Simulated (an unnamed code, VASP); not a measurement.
CaIr: results and run times by method

The system is a crystal of composition CaIr. A relaxation of cell and atoms at the r²SCAN level (2 atoms, 12×12×12 k mesh) needed 34 s in the unnamed code, on 1 thread of an Arm Neoverse V1.

Starting cell: 2 atoms, space group Pm-3m, edges of 3.375 Å, angles of 90°, 19.22 Å³ per atom. Relaxation of cell and atoms, computed with the unnamed code. Settings: plane waves to 500 eV with PAW; a 12×12×12 k mesh; no spin polarisation. r²SCAN took 34 s on 1 thread of an Arm Neoverse V1. Result: relaxed volume 19.42 Å³/atom, no gap.

Starting cell: 2 atoms, space group Pm-3m, edges of 3.231 Å, angles of 90°, 16.87 Å³ per atom. Relaxation of cell and atoms, computed with VASP 6.6.1. Settings: plane waves to 500 eV with PAW (Ca_sv, Ir); a 6×6×6 k mesh; no spin polarisation; PBEsol. Result: relaxed volume 18.75 Å³/atom, no gap.

The r²SCAN run was launched with:
    dft run input.yaml --threads 1 --pin off --max-ram 2560MiB --backend cpu --events-out ev --progress --plain --runs-dir out

Times are wall-clock times, each measured once on a host shared with other jobs, which makes it rough. The times of the unnamed code are those of a development build of December 2026. The results hold for the settings shown, and need not be converged.
